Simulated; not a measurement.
# EuAgSn at 2 levels of theory: results, times and hardware

The system is a periodic cell of composition EuAgSn. A run at the r²SCAN level (24 atoms, 3×3×3 k mesh) needed 99 s, on 8 threads of an Intel Xeon 6975P-C (Granite Rapids). Every run below took under five minutes.

Cell: 24 atoms, space group C2/m, edges of 9.150, 9.150 and 9.739 Å, angles of 104.3°, 106.1° and 116.1°, 26.46 Å³ per atom. Single point with forces, stress and populations, run with an electronic-structure code. Settings: plane waves to 420 eV with PAW; a 3×3×3 k mesh; spin-polarised. PBE took 1.8 min on 8 threads of an Arm Neoverse V1. Result: no gap, pressure 0.0 GPa, largest force 0.025 eV/Å, net moment 55.47 μB.

Another cell: 24 atoms, space group C2/m, edges of 9.157, 9.157 and 9.644 Å, angles of 104.4°, 106.2° and 116.4°, 26.12 Å³ per atom. Single point with forces, stress and populations, computed with an electronic-structure code. Settings: plane waves to 500 eV with PAW; a 3×3×3 k mesh; spin-polarised. r²SCAN took 99 s on 8 threads of an Intel Xeon 6975P-C (Granite Rapids). Result: no gap, pressure 0.1 GPa, largest force 0.033 eV/Å, net moment 56.31 μB.

The r²SCAN run was launched with `dft run input.yaml --threads 8 --pin off --max-ram 14336MiB --backend cpu --events-out ev --progress --plain --runs-dir out`.

Times are wall-clock times, each measured once on a host shared with other jobs, which makes it rough. The program was a development build of December 2026, and later builds may differ in speed. Some runs may not have reached the lowest state. The results hold for the settings shown, and need not be converged.
